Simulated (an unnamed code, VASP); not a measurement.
# The cost of calculations on Si62As

The system is a supercell of composition Si62As with a charge of +1 per cell. A run at the HSE06 level (63 atoms, 1×1×1 k mesh) needed 5.1 min in VASP, on one NVIDIA H100 GPU and 1 MPI rank on an AMD EPYC 7R13 (Zen 3).

Cell: 63 atoms, edges of 10.866 Å, angles of 90°, 20.36 Å³ per atom. Single points with forces and stress, computed with VASP 6.6.1. Settings: plane waves to 400 eV with PAW (As, Si); a 1×1×1 k mesh; no spin polarisation.

| Method | Largest force (eV/Å) | Wall time | Hardware | Notes |
| --- | --- | --- | --- | --- |
| PBEsol | 0.200 | 3.7 min | 1 MPI rank, Intel Xeon Platinum 8259CL (Cascade Lake) | also fields on a grid |
| HSE06 | 0.648 | 5.1 min | 1 × NVIDIA H100 + 1 MPI rank, AMD EPYC 7R13 (Zen 3) | PRECFOCK = Fast |

No ratio is drawn from the two times, since the runs differ in hardware and settings. The time of HSE06 includes a first step with PBE, which took 52 s.

The cell is the same as above. Single points with forces and populations, run with the unnamed code. Settings: no spin polarisation. Each one ran with one NVIDIA H100 GPU and 2 threads of an AMD EPYC 7R13 (Zen 3).

| Method | Basis | k mesh | Gap (eV) | Largest force (eV/Å) | Notes |
| --- | --- | --- | --- | --- | --- |
| PBEsol | PAW, 420 eV | 2×2×2 shifted | 0.29 | 0.261 |  |
| r²SCAN | PAW, 500 eV | 1×1×1 shifted | 0.99 | 0.380 | symmetry off; also analysis of states |

Each step of the HSE06 run was launched with `mpirun -np 1 vasp_gam > vasp.out`.

Each time is the wall time of a single run on a host shared with other jobs, which makes it rough. Other jobs may have used the GPU too. Gaps lie between the cell's highest filled and lowest empty level on the k mesh. Results belong to these settings; their convergence is not shown here.
